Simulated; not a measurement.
# C6H3Ga: results and run times by method

C6H3Ga has 10 atoms, and is taken here as neutral and with spin multiplicity 1. A run at the CCSD(T)/def2-SVP level (131 basis functions) needed 37 s, on 2 threads of an Arm Neoverse V2. Every run below took under a minute.

Neighbour distances: Ga–C 2.07 Å, C–C 1.22 to 1.42 Å, C–H 1.07 to 1.10 Å. Single points, computed with an electronic-structure code. Hardware for each run: 2 threads of an Arm Neoverse V2.

| Method | Basis | Energy (hartree) | Correlation energy (hartree) | Wall time | Notes |
| --- | --- | --- | --- | --- | --- |
| MP2 | def2-TZVPP (276 functions) | −2153.23072 | −1.10780 | 18 s | 15 frozen orbitals |
| CCSD(T) | def2-SVP (131 functions) | −2152.63520 | −1.01513 | 37 s | 15 frozen orbitals |

No cost ratio is given, since the runs differ in settings.

Another geometry was used too. Neighbour distances: Ga–C 2.16 Å, C–C 1.21 to 1.41 Å, C–H 1.05 to 1.10 Å. Single point, run with an electronic-structure code. Settings: def2-SVP (131 functions); no search from other starts. r²SCAN-D4 took 2.1 s on 2 threads of an Arm Neoverse V2. Result: energy −2154.55757 hartree, HOMO–LUMO gap 2.66 eV.

The CCSD(T)/def2-SVP run was launched with `dft run input.yaml --threads 2 --pin off --max-ram 6090MiB --events-out events.jsonl --progress --plain --runs-dir runs`.

Times are wall-clock times, each measured once on a shared host, where other jobs can slow it. The times of the program are those of a development build of December 2026. Unless noted, its times include a search for a lower state from other starts. Results belong to these settings; their convergence is not shown here.
